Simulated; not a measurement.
# CHCl2Si2 at 2 levels of theory: results, times and hardware

CHCl2Si2 (SMILES [SiH]=C=[Si](Cl)Cl) has 6 atoms, and is taken here as neutral and with spin multiplicity 2. A run at the r²SCAN-D4/def2-SVP level (91 basis functions) took 4.5 s, on 2 threads of an Arm Neoverse V2. Every run below took under ten seconds.

Neighbour distances: Si–Cl 2.02 to 2.05 Å, Si–C 1.75 to 1.78 Å, Si–H 1.48 Å. Single points, computed with an electronic-structure code. Settings: unrestricted. Each one ran with 2 threads of an Arm Neoverse V2.

| Method | Basis | Energy (hartree) | Wall time | Notes |
| --- | --- | --- | --- | --- |
| r²SCAN-D4 | def2-SVP (91 functions) | −1537.41171 | 4.5 s | no search from other starts |
| HF | STO-3G (42 functions) | −1518.26299 | 0.95 s |  |

No cost ratio is given, since the runs differ in settings. ⟨S²⟩ of the unrestricted determinant reaches 2.14, against 0.75 for a pure spin state.

The r²SCAN-D4/def2-SVP run was launched with `dft run input.yaml --threads 2 --pin off --max-ram 4350MiB --events-out events.jsonl --progress --plain --runs-dir runs`.

Times are wall-clock times, each measured once on a host shared with other jobs, which makes it rough. The program was a development build of December 2026, and later builds may differ in speed. Unless noted, its times include a search for a lower state from other starts. Results belong to these settings; their convergence is not shown here.
